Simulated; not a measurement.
# What PBE and r²SCAN cost for Rb3Sr2P3

The system is a crystal of composition Rb3Sr2P3. A run at the r²SCAN level (8 atoms, 6×6×6 k mesh) finished in 93 s, on 1 thread of an Arm Neoverse V1.

Starting cell: 8 atoms, space group R3m, edges of 12.746 Å, angles of 23.4°, 35.79 Å³ per atom. Relaxation of cell and atoms, computed with an electronic-structure code. Settings: plane waves to 420 eV with PAW; a 6×6×6 k mesh; no spin polarisation. PBE took 1.7 min on 3 threads of an Arm Neoverse V1. Result: relaxed volume 35.93 Å³/atom, no gap.

The cell is the same as at the start above. Single point with forces and stress, run with an electronic-structure code. Settings: plane waves to 500 eV with PAW; a 6×6×6 k mesh; no spin polarisation. r²SCAN took 93 s on 1 thread of an Arm Neoverse V1. Result: no gap, pressure −0.3 GPa, largest force 0.066 eV/Å.

The r²SCAN run was launched with `dft run input.yaml --threads 1 --pin off --max-ram 2560MiB --backend cpu --events-out ev --progress --plain --runs-dir out`.

Times are wall-clock times, each measured once on a shared host, where other jobs can slow it. The times of the program are those of a development build of December 2026. Results belong to these settings; their convergence is not shown here.
